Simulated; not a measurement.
# Timings for C2H6SiZn: PBE, CCSD(T) and more

C2H6SiZn (SMILES C[CH]1[SiH2][Zn]1) has 10 atoms, and is taken here as neutral and with spin multiplicity 1. A run at the CCSD(T)/def2-TZVPP level (252 basis functions) needed 2.1 min, on 4 threads of an Arm Neoverse V2.

Neighbour distances include: Zn–Si 2.33 Å, Zn–C 2.03 Å, Si–C 1.94 Å, C–C 1.50 Å. Single points, run with an electronic-structure code. Each run used 4 threads of an Arm Neoverse V2.

| Method | Basis | Energy (hartree) | Correlation energy (hartree) | HOMO–LUMO gap (eV) | Dipole (D) | Wall time | Notes |
| --- | --- | --- | --- | --- | --- | --- | --- |
| PBE-D4 | def2-TZVPP (252 functions) | −2148.13064 | – | 1.08 | 1.88 | 2.9 s | also forces |
| r²SCAN-D4 | def2-TZVPP (252 functions) | −2148.55867 | – | 1.30 | 1.95 | 6.0 s | also forces |
| B3LYP-D4 | def2-TZVPP (252 functions) | −2148.73830 | – | 2.27 | 1.98 | 5.0 s | also forces |
| PBE0-D4 | def2-TZVPP (252 functions) | −2148.18318 | – | 2.62 | – | 3.3 s |  |
| ωB97X-V | def2-TZVPP (252 functions) | −2148.39956 | – | 6.44 | – | 9.0 s |  |
| B2PLYP | def2-TZVPP (252 functions) | −2148.16645 | – | – | – | 6.0 s | 16 frozen orbitals |
| MP2 | def2-QZVPP (464 functions) | −2146.98611 | −1.05420 | – | – | 24 s | 16 frozen orbitals |
| CCSD(T) | def2-TZVPP (252 functions) | −2146.89780 | −1.01938 | – | – | 2.1 min | 16 frozen orbitals |

At the same numerical settings on the same kind of machine, r²SCAN-D4/def2-TZVPP took about 2.1 times as long as PBE-D4/def2-TZVPP, and B3LYP-D4/def2-TZVPP about 1.7 times. No ratio to PBE-D4/def2-TZVPP is drawn for the other higher levels, since the runs differ in settings.

The CCSD(T)/def2-TZVPP run was launched with `dft run in.yaml --threads 4 --pin off --events-out ev --progress --plain --max-ram 10444MiB`.

Each time is the wall time of a single run on a host shared with other jobs, which makes it rough. The program was a development build of December 2026, and later builds may differ in speed. Unless noted, its times include a search for a lower state from other starts. The results hold for the settings shown, and need not be converged.
